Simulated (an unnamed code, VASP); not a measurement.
# Re3Pd at 2 levels of theory: results, times and hardware

The system is a crystal of composition Re3Pd. A run at the r²SCAN level (8 atoms, 6×6×6 k mesh) finished in 7.9 min in VASP, with 1 MPI rank on an AMD EPYC (Zen 5).

Starting cell: 8 atoms, space group Pm-3n, edges of 4.927 Å, angles of 90°, 14.95 Å³ per atom. Relaxation of cell and atoms, computed with the unnamed code. Settings: plane waves to 420 eV with PAW; an 8×8×8 k mesh; no spin polarisation; PBE. Result: relaxed volume 15.02 Å³/atom, no gap.

Another cell: 8 atoms, space group Pm-3n, edges of 4.868 Å, angles of 90°, 14.42 Å³ per atom. Single point, run with VASP 6.6.1. Settings: plane waves to 660 eV with PAW (Pd, Re); a 6×6×6 k mesh; no spin polarisation. r²SCAN took 7.9 min with 1 MPI rank on an AMD EPYC (Zen 5). Result: no gap, pressure 7.6 GPa.

The time of r²SCAN includes a first step with PBE, which took 2.2 min.

Each step of the r²SCAN run was launched with `mpirun -np 1 vasp_std > vasp.out`.

Times are wall-clock times, each measured once on a shared host, where other jobs can slow it. Results belong to these settings; their convergence is not shown here.
